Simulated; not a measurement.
# What r²SCAN and HSE06 cost for Ca8Ti8HO24

The system is a supercell of composition Ca8Ti8HO24 with a charge of +1 per cell. A run at the HSE06 level (41 atoms, 1×1×1 shifted k mesh) finished in 25 s, on one NVIDIA H100 GPU and 2 threads of an AMD EPYC 7R13 (Zen 3). Every run below took under a minute.

Cell: 41 atoms, edges of 7.683 Å, angles of 90°, 11.06 Å³ per atom. Single points with forces, populations and analysis of states, run with an electronic-structure code. Settings: a 1×1×1 shifted k mesh; no spin polarisation; symmetry off. Each one ran with one NVIDIA H100 GPU and 2 threads of an AMD EPYC 7R13 (Zen 3).

| Method | Basis | Gap (eV) | Largest force (eV/Å) | Wall time | Notes |
| --- | --- | --- | --- | --- | --- |
| r²SCAN | PAW, 500 eV | 3.39 | 0.685 | 9.9 s | also fields on a grid |
| HSE06 | PAW, 420 eV | 4.61 | 0.834 | 25 s |  |

No cost ratio is given, since the runs differ in settings. The forces show that the atoms are well away from equilibrium.

The HSE06 run was launched with `dft run in.yaml --threads 2 --pin off --max-ram 20900MiB --runs-dir r --events-out ev --progress --plain --backend cuda --devices 0, --max-vram 18GiB`.

Times are wall-clock times, each measured once on a host shared with other jobs, which makes it rough. Other jobs may have used the GPU too. The times of the program are those of a development build of December 2026. Gaps lie between the cell's highest filled and lowest empty level on the k mesh. The 1×1×1 mesh is coarse, and a denser one would cost more. The results hold for the settings shown, and need not be converged.
